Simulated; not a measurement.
# CHBClGe at 3 levels of theory: results, times and hardware

CHBClGe (SMILES [BH+][C+]1[Cl+][Ge-2]1) has 5 atoms, and is taken here with a charge of +1 and with spin multiplicity 1. A run at the CCSD(T)/def2-TZVP level (153 basis functions) needed 61 s, on 1 thread of an Arm Neoverse V1.

Neighbour distances include: Ge–Cl 2.60 Å, Ge–C 1.90 Å, C–Cl 1.76 Å, B–C 1.40 Å. Single points, run with an electronic-structure code. Each run used 1 thread of an Arm Neoverse V1.

| Method | Basis | Energy (hartree) | Correlation energy (hartree) | HOMO–LUMO gap (eV) | Wall time | Notes |
| --- | --- | --- | --- | --- | --- | --- |
| PBE0 | def2-TZVPD (183 functions) | −2599.93214 | – | 4.15 | 9.9 s | also forces |
| CCSD(T) | def2-TZVP (153 functions) | −2598.37591 | −0.68287 | – | 61 s | 16 frozen orbitals |

No ratio is drawn from the two times, since the runs differ in settings.

Another geometry was used too. Neighbour distances include: Ge–Cl 2.28 Å, Ge–C 1.96 Å, C–Cl 1.78 Å, B–C 1.38 Å. Single point, computed with an electronic-structure code. Settings: def2-SVP (83 functions); no search from other starts. r²SCAN-D4 took 2.4 s on 1 thread of an Arm Neoverse V1. Result: energy −2599.84666 hartree.

The CCSD(T)/def2-TZVP run was launched with `dft run input.yaml --threads 1 --pin off --max-ram 2610MiB --events-out events.jsonl --progress --plain --runs-dir runs`.

Times are wall-clock times, each measured once on a host shared with other jobs, which makes it rough. The times of the program are those of a development build of December 2026. Unless noted, its times include a search for a lower state from other starts. The results hold for the settings shown, and need not be converged.
